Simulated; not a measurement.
# What PBE and PBE0 cost for Mg5Te5

Mg5Te5 has 10 atoms, and is taken here with a charge of −1 and with spin multiplicity 2. A run at the PBE0-D4/def2-SVP level (220 basis functions) took 40 s, on 4 threads of an Arm Neoverse V2.

Neighbour distances: Mg–Te 2.57 to 2.83 Å, Mg–Mg 3.09 to 3.33 Å. Single points, computed with an electronic-structure code. Settings: def2-SVP (220 functions); unrestricted; no search from other starts; core potential. Hardware for each run: 4 threads of an Arm Neoverse V2.
- PBE-D4 (started from an earlier run): 18 s; energy −2340.13286 hartree
- BHLYP-D4 (started from an earlier run): 60 s; energy −2340.50864 hartree
- PBE0-D4: 40 s; energy −2340.32952 hartree

No ratio to PBE-D4 is drawn for BHLYP-D4 or PBE0-D4, because of different settings or a start from an earlier run.

The PBE0-D4 run was launched with `dft run in.yaml --threads 4 --pin off --events-out ev --progress --plain --max-ram 6963MiB`.

Each time is the wall time of a single run on a host shared with other jobs, which makes it rough. The program was a development build of December 2026, and later builds may differ in speed. The results hold for the settings shown, and need not be converged.
